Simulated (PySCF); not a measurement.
# C5H7O2S at 2 levels of theory: results, times and hardware

C5H7O2S (SMILES C#C[CH-]S(=O)(=O)CC) has 15 atoms, and is taken here with a charge of −1 and with spin multiplicity 1. An NMR calculation at the PBE0/pcSseg-1 level (178 basis functions) took 24 s in PySCF, on 1 thread of an Arm Neoverse V1. Every run below took under a minute.

Neighbour distances: S–O 1.46 Å, C–S 1.71 to 1.88 Å, C–C 1.21 to 1.51 Å, C–H 1.05 to 1.09 Å. NMR calculations with field gradients, run with PySCF 2.14.0 (with in-house routines). Settings: density fitting. Each one ran with 1 thread of an Arm Neoverse V1.

| Method | Basis | Mean C shielding (ppm) | Mean H shielding (ppm) | HOMO–LUMO gap (eV) | Wall time |
| --- | --- | --- | --- | --- | --- |
| BHandHLYP | pcSseg-0 (90 functions) | 134.9 | 31.65 | 8.10 | 8.6 s |
| PBE0 | pcSseg-1 (178 functions) | 130.6 | 29.81 | 5.91 | 24 s |

No cost ratio is given, since the runs differ in settings.

Times are wall-clock times, each measured once on a host shared with other jobs, which makes it rough. Results belong to these settings; their convergence is not shown here.
